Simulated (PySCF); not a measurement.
# What PBE0 and B3LYP cost for C2H9F3GeSi2

C2H9F3GeSi2 (SMILES FC(F)(F)C[SiH2][SiH2][GeH3]) has 17 atoms, and is taken here as neutral and with spin multiplicity 1. A TDDFT calculation at the B3LYP/def2-SVPD level (267 basis functions) took 75 s in PySCF, on 1 thread of an Arm Neoverse V1. Every run below took under five minutes.

Neighbour distances include: Ge–Si 2.38 Å, Si–Si 2.34 Å, Si–C 1.91 Å, C–F 1.34 Å. TDDFT calculation with polarisability, run with PySCF 2.14.0 (with in-house routines). Settings: def2-SVPD (267 functions); density fitting; continuum solvent, chloroform. B3LYP (6 singlets) took 75 s on 1 thread of an Arm Neoverse V1. Result: lowest singlet excitation 6.47 eV, HOMO–LUMO gap 7.21 eV.

The geometry is the same as above. NMR calculation, computed with PySCF 2.14.0 (with in-house routines). Settings: pcSseg-1 (219 functions); density fitting; continuum solvent, water. PBE0 took 43 s on 1 thread of an Arm Neoverse V1. Result: mean C shielding 108.3 ppm, mean H shielding 27.95 ppm, HOMO–LUMO gap 7.84 eV.

Times are wall-clock times, each measured once on a host shared with other jobs, which makes it rough. Results belong to these settings; their convergence is not shown here.
